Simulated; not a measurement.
What PBE and CCSD(T) cost for C4H12Mo

C4H12Mo has 17 atoms, and is taken here as neutral and with spin multiplicity 1. A run at the CCSD(T)/def2-SVP level (147 basis functions) took 64 s, on 4 threads of an Arm Neoverse V1, building on an earlier run. Every run below took under five minutes.

Neighbour distances: Mo–C 2.06 Å, C–H 1.10 to 1.12 Å. Single points, run with an electronic-structure code. Settings: no search from other starts. Each one ran with 4 threads of an Arm Neoverse V1.

Method     Basis                      Energy (hartree)  Correlation energy (hartree)  HOMO–LUMO gap (eV)  Wall time  Notes
PBE-D4     def2-TZVP (236 functions)  −227.64037        –                             0.14                2.8 s      core potential; started from an earlier run
r²SCAN-D4  def2-TZVP (236 functions)  −227.76802        –                             0.50                6.0 s      core potential; started from an earlier run
HF         STO-3G (59 functions)      −4092.48806       –                             12.15               0.45 s
PBE0-D4    def2-TZVP (236 functions)  −227.62148        –                             2.69                4.0 s      core potential; started from an earlier run
ωB97X-V    def2-TZVP (236 functions)  −227.73558        –                             7.59                13 s       core potential; started from an earlier run
PBE-QIDH   def2-TZVP (236 functions)  −227.47972        –                             –                   8.5 s      4 frozen orbitals; core potential; started from an earlier run
MP2        def2-TZVP (236 functions)  −227.07966        −1.15316                      –                   4.5 s      4 frozen orbitals; core potential; started from an earlier run
CCSD(T)    def2-SVP (147 functions)   −226.78586        −1.05777                      –                   64 s       4 frozen orbitals; core potential; started from an earlier run

No ratio to PBE-D4/def2-TZVP is drawn for the higher levels, because of different settings or a start from an earlier run.

The CCSD(T)/def2-SVP run was launched with:
    dft run in.yaml --threads 4 --pin off --events-out ev --progress --plain --max-ram 4787MiB

Times are wall-clock times, each measured once on a host shared with other jobs, which makes it rough. The times of the program are those of a development build of December 2026. Results belong to these settings; their convergence is not shown here.
